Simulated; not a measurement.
# How long does CCSD(T) take for Ge2H4O?

Ge2H4O (SMILES [GeH][O][GeH3]) has 7 atoms, and is taken here as neutral and with spin multiplicity 1. A run at the CCSD(T)/def2-TZVP level (151 basis functions) finished in 91 s, on 1 thread of an Intel Xeon at 2.7 GHz. Every run below took under five minutes.

Neighbour distances: Ge–O 1.80 to 1.81 Å, Ge–H 1.55 to 1.64 Å. Single points, computed with an electronic-structure code. Hardware for each run: 1 thread of an Intel Xeon at 2.7 GHz.

| Method | Basis | Energy (hartree) | Correlation energy (hartree) | HOMO–LUMO gap (eV) | Dipole (D) | Wall time | Notes |
| --- | --- | --- | --- | --- | --- | --- | --- |
| PBE0 | def2-TZVPD (184 functions) | −4231.06203 | – | 4.45 | 0.85 | 13 s | also forces |
| CCSD(T) | def2-TZVP (151 functions) | −4228.73418 | −0.76670 | – | – | 91 s | 19 frozen orbitals |

No cost ratio is given, since the runs differ in settings.

Another geometry was used too. Neighbour distances: Ge–O 1.75 Å, Ge–H 1.50 to 1.70 Å. Single point, computed with an electronic-structure code. Settings: def2-SVP (98 functions); no search from other starts. r²SCAN-D4 took 2.4 s on 1 thread of an Intel Xeon at 2.7 GHz. Result: energy −4230.99573 hartree, HOMO–LUMO gap 2.78 eV.

The CCSD(T)/def2-TZVP run was launched with `dft run input.yaml --threads 1 --pin off --max-ram 2610MiB --events-out events.jsonl --progress --plain --runs-dir runs`.

Times are wall-clock times, each measured once on a host shared with other jobs, which makes it rough. The program was a development build of December 2026, and later builds may differ in speed. Unless noted, its times include a search for a lower state from other starts. The results hold for the settings shown, and need not be converged.
